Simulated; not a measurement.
Sr3Pb at 2 levels of theory: results, times and hardware

The system is a crystal of composition Sr3Pb. A relaxation of cell and atoms at the r²SCAN level (8 atoms, 6×6×6 k mesh) needed 4.0 min, on 1 thread of an Arm Neoverse V1.

Starting cell: 8 atoms, space group Pm-3n, edges of 6.860 Å, angles of 90°, 40.36 Å³ per atom. Relaxations of cell and atoms, run with an electronic-structure code. Settings: a 6×6×6 k mesh; no spin polarisation.

Method  Basis        Relaxed volume (Å³/atom)  Gap (eV)  Wall time  Hardware
PBE     PAW, 420 eV  41.93                     none      2.6 min    1 thread, AMD EPYC (Zen 3)
r²SCAN  PAW, 500 eV  40.89                     none      4.0 min    1 thread, Arm Neoverse V1

No cost ratio is given, since the runs differ in hardware and settings.

The r²SCAN run was launched with:
    dft run input.yaml --threads 1 --pin off --max-ram 2560MiB --backend cpu --events-out ev --progress --plain --runs-dir out

Each time is the wall time of a single run on a shared host, where other jobs can slow it. The times of the program are those of a development build of December 2026. Results belong to these settings; their convergence is not shown here.
